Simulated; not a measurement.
# BSi2H: results and run times by method

BSi2H has 4 atoms, and is taken here with a charge of +1 and with spin multiplicity 2. A run at the CCSDT(Q)/cc-pVTZ level (112 basis functions) took 56 s, on one NVIDIA H100 GPU and 2 threads of an AMD EPYC 7R13 (Zen 3).

Neighbour distances: B–Si 1.75 to 1.84 Å, Si–H 1.48 Å. Single points, run with an electronic-structure code.

| Method | Basis | Energy (hartree) | Correlation energy (hartree) | Wall time | Hardware | Notes |
| --- | --- | --- | --- | --- | --- | --- |
| PBE | cc-pVTZ (112 functions) | −603.65120 | – | 24 s | 1 × NVIDIA H100 + 2 threads, AMD EPYC 7R13 (Zen 3) | unrestricted |
| r²SCAN | cc-pVTZ (112 functions) | −603.90849 | – | 23 s | 1 × NVIDIA H100 + 2 threads, AMD EPYC 7R13 (Zen 3) | unrestricted |
| HF | cc-pVTZ (112 functions) | −602.71672 | – | 20 s | 1 thread, AMD EPYC 7R13 (Zen 3) | unrestricted |
| B3LYP | cc-pVTZ (112 functions) | −604.02741 | – | 13 s | 1 × NVIDIA H100 + 2 threads, AMD EPYC 7R13 (Zen 3) | unrestricted |
| PBE0 | cc-pVTZ (112 functions) | −603.69987 | – | 15 s | 1 × NVIDIA H100 + 2 threads, AMD EPYC 7R13 (Zen 3) | unrestricted |
| ωB97M-V | cc-pVTZ (112 functions) | −603.93242 | – | 27 s | 1 × NVIDIA H100 + 2 threads, AMD EPYC 7R13 (Zen 3) | unrestricted |
| PBE-QIDH | cc-pVTZ (112 functions) | −603.50541 | – | 6.5 s | 1 × NVIDIA H100 + 2 threads, AMD EPYC 7R13 (Zen 3) | 11 frozen orbitals; unrestricted |
| RPA@PBE | cc-pVTZ (112 functions) | −603.18197 | −0.50865 | 36 s | 1 × NVIDIA H100 + 2 threads, AMD EPYC 7R13 (Zen 3) | 11 frozen orbitals; unrestricted |
| MRCISD+Q(9,9) | cc-pVDZ (55 functions) | −602.94821 | – | 36 s | 1 thread, Arm Neoverse V2 | frozen core; restricted open-shell |
| CCSD(T) | cc-pVTZ (112 functions) | −603.01781 | −0.31287 | 12 s | 1 × NVIDIA H100 + 2 threads, AMD EPYC 7R13 (Zen 3) | 11 frozen orbitals; restricted open-shell |
| CCSDT(Q) | cc-pVTZ (112 functions) | −603.02199 | −0.31705 | 56 s | 1 × NVIDIA H100 + 2 threads, AMD EPYC 7R13 (Zen 3) | 11 frozen orbitals; restricted open-shell |

No ratio to PBE/cc-pVTZ is drawn for the higher levels, because of different hardware or settings or searches for a lower state. ⟨S²⟩ of the unrestricted determinant reaches 1.56, against 0.75 for a pure spin state. CCSDT(Q)/cc-pVTZ lies 4.18 millihartree below CCSD(T)/cc-pVTZ.

The CCSDT(Q)/cc-pVTZ run was launched with `dft run in.yaml --threads 2 --pin off --events-out ev --progress --plain --max-ram 23808MiB --backend cuda --devices 0, --max-vram 18GiB`.

Each time is the wall time of a single run on a host shared with other jobs, which makes it rough. Other jobs may have used the GPU too. The program was a development build of December 2026, and later builds may differ in speed. Unless noted, its times include a search for a lower state from other starts. The results hold for the settings shown, and need not be converged.
